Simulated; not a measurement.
# How long does CCSD(T) take for C8H8O2?

C8H8O2 (SMILES Cc1cccc(C(=O)O)c1) has 18 atoms, and is taken here as neutral and with spin multiplicity 1. A run at the CCSD(T)/def2-TZVPP level (422 basis functions) took 33 s, on one NVIDIA H100 GPU and 2 threads of an AMD EPYC 7R13 (Zen 3). Every run below took under a minute.

Neighbour distances: C–O 1.20 to 1.35 Å, C–C 1.38 to 1.50 Å, O–H 0.97 Å, C–H 1.08 to 1.09 Å. Single points, computed with an electronic-structure code. Each run used one NVIDIA H100 GPU and 2 threads of an AMD EPYC 7R13 (Zen 3).

| Method | Basis | Energy (hartree) | Correlation energy (hartree) | HOMO–LUMO gap (eV) | Dipole (D) | Wall time | Notes |
| --- | --- | --- | --- | --- | --- | --- | --- |
| BLYP-D4 | def2-TZVPP (422 functions) | −460.21042 | – | 4.02 | – | 2.3 s |  |
| revPBE-D4 | def2-TZVPP (422 functions) | −460.25061 | – | 4.07 | – | 2.2 s |  |
| B97M-V | def2-TZVPP (422 functions) | −460.30299 | – | 4.40 | – | 3.1 s |  |
| r²SCAN-D4 | def2-TZVPP (422 functions) | −460.07944 | – | 4.34 | 2.53 | 2.9 s | also forces |
| CAM-B3LYP-D4 | def2-TZVPP (422 functions) | −460.11912 | – | 8.15 | – | 2.4 s |  |
| HSE06-D4 | def2-TZVPP (422 functions) | −459.78536 | – | 5.12 | – | 2.4 s |  |
| PBE0-D4 | def2-TZVPP (422 functions) | −459.81051 | – | 5.89 | – | 2.3 s |  |
| PBE-QIDH | def2-TZVPP (422 functions) | −459.72126 | – | – | – | 3.1 s | 10 frozen orbitals |
| MP2 | def2-QZVPP (810 functions) | −459.40615 | −1.84730 | – | – | 8.0 s | 10 frozen orbitals |
| RPA@PBE | def2-TZVPP (422 functions) | −460.14207 | −2.70042 | – | – | 4.2 s | 10 frozen orbitals |
| CCSD(T) | def2-TZVPP (422 functions) | −459.38300 | −1.84345 | – | – | 33 s | 10 frozen orbitals |

No ratio to BLYP-D4/def2-TZVPP is drawn for the higher levels, because of different settings or a GPU on a shared host.

The CCSD(T)/def2-TZVPP run was launched with `dft run in.yaml --threads 2 --pin off --events-out ev --progress --plain --max-ram 20480MiB --backend cuda --devices 0, --max-vram 18GiB`.

Each time is the wall time of a single run on a shared host, where other jobs can slow it. Other jobs may have used the GPU too. The times of the program are those of a development build of December 2026. Unless noted, its times include a search for a lower state from other starts. The results hold for the settings shown, and need not be converged.
